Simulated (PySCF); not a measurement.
# The cost of calculations on C2H10BNO2Si2

C2H10BNO2Si2 (SMILES [SiH3]N([SiH3])B1OCCO1) has 18 atoms, and is taken here as neutral and with spin multiplicity 1. An NMR calculation at the PBE0/pcSseg-1 level (200 basis functions) needed 1.9 min in PySCF, on 1 thread of an Intel Xeon at 2.5 GHz. Every run below took under five minutes.

Neighbour distances include: Si–N 1.75 Å, C–O 1.41 Å, B–O 1.38 Å, B–N 1.41 Å. NMR calculation with field gradients, computed with PySCF 2.14.0 (with in-house routines). Settings: pcSseg-1 (200 functions); density fitting. PBE0 took 1.9 min on 1 thread of an Intel Xeon at 2.5 GHz. Result: mean C shielding 117.1 ppm, mean H shielding 27.03 ppm, HOMO–LUMO gap 7.90 eV.

The geometry is the same as above. TDDFT calculation with polarisability, run with PySCF 2.14.0 (with in-house routines). Settings: STO-3G (58 functions); density fitting; continuum solvent, acetone. revPBE (1 singlet) took 19 s on 1 thread of an Intel Xeon at 2.5 GHz. Result: lowest singlet excitation 8.14 eV, HOMO–LUMO gap 7.61 eV.

Each time is the wall time of a single run on a host shared with other jobs, which makes it rough. The results hold for the settings shown, and need not be converged.
